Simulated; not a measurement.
The cost of calculations on C4H3Li

C4H3Li has 8 atoms, and is taken here as neutral and with spin multiplicity 1. A run at the r²SCAN-D4/def2-SVP level (80 basis functions) finished in 2.9 s, on 2 threads of an Intel Xeon at 2.5 GHz (Skylake/Cascade Lake). Every run below took under ten seconds.

Neighbour distances: C–C 1.23 to 1.58 Å, Li–C 1.87 Å, C–H 1.07 Å. No bond of normal length joins C4HLi, H and H, which come within 0.81 Å. Single points, run with an electronic-structure code. Each run used 2 threads of an Intel Xeon at 2.5 GHz (Skylake/Cascade Lake).

Method     Basis                    Energy (hartree)  Wall time  Notes
r²SCAN-D4  def2-SVP (80 functions)  −161.28113        2.9 s      no search from other starts
HF         STO-3G (28 functions)    −158.36421        0.52 s

No ratio is drawn from the two times, since the runs differ in settings.

The r²SCAN-D4/def2-SVP run was launched with:
    dft run input.yaml --threads 2 --pin off --max-ram 4350MiB --events-out events.jsonl --progress --plain --runs-dir runs

Times are wall-clock times, each measured once on a host shared with other jobs, which makes it rough. The times of the program are those of a development build of December 2026. Unless noted, its times include a search for a lower state from other starts. The results hold for the settings shown, and need not be converged.
